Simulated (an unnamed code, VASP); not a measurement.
How long does r²SCAN take for KLuS2?

The system is a crystal of composition KLuS2. A relaxation of cell and atoms at the r²SCAN+rVV10 level (4 atoms, 6×6×4 k mesh) needed 48 min in VASP, with 1 MPI rank on an AMD EPYC (Zen 5).

Starting cell: 4 atoms, space group P4/mmm, edges of 4.054, 4.054 and 5.513 Å, angles of 90°, 22.65 Å³ per atom. Relaxation of cell and atoms, computed with VASP 6.6.1. Settings: plane waves to 660 eV with PAW (K_sv, Lu, S); a 6×6×4 k mesh; no spin polarisation. r²SCAN+rVV10 took 48 min with 1 MPI rank on an AMD EPYC (Zen 5). Result: relaxed volume 23.18 Å³/atom, gap 0.63 eV.

The time of r²SCAN+rVV10 includes a first relaxation with PBE, which took 15 min.

Starting cell: 8 atoms, space group P1, edges of 4.040, 8.135 and 5.531 Å, angles of 89.5°, 90.6° and 90.2°, 22.72 Å³ per atom. Relaxation of cell and atoms, run with the unnamed code. Further output: fields on a grid. Settings: plane waves to 420 eV with PAW; a 4×2×4 k mesh; no spin polarisation; PBEsol. Result: relaxed volume 27.13 Å³/atom, gap 0.54 eV.

Each step of the r²SCAN+rVV10 run was launched with:
    mpirun -np 1 vasp_std > vasp.out

Times are wall-clock times, each measured once on a host shared with other jobs, which makes it rough. The unnamed code was a development build of December 2026. Gaps are read on the k mesh, which can miss the band edges. Results belong to these settings; their convergence is not shown here.
